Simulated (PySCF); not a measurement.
# C3H12OSSi2: results and run times by method

C3H12OSSi2 (SMILES CCO[SiH2][SiH2]SC) has 19 atoms, and is taken here as neutral and with spin multiplicity 1. An NMR calculation at the PBE0/pcSseg-1 level (200 basis functions) took 36 s in PySCF, on 1 thread of an Arm Neoverse V1. Every run below took under a minute.

Neighbour distances include: Si–S 2.15 Å, Si–Si 2.29 Å, Si–O 1.62 Å, C–S 1.82 Å. NMR calculations, run with PySCF 2.14.0 (with in-house routines). Settings: density fitting. Each one ran with 1 thread of an Arm Neoverse V1.

| Method | Basis | Mean C shielding (ppm) | Mean H shielding (ppm) | HOMO–LUMO gap (eV) | Wall time |
| --- | --- | --- | --- | --- | --- |
| B97-2 | cc-pVDZ (170 functions) | 164.5 | 28.80 | 5.78 | 28 s |
| PBE0 | pcSseg-1 (200 functions) | 152.6 | 28.61 | 5.90 | 36 s |

No ratio is drawn from the two times, since the runs differ in settings.

Times are wall-clock times, each measured once on a host shared with other jobs, which makes it rough. The results hold for the settings shown, and need not be converged.
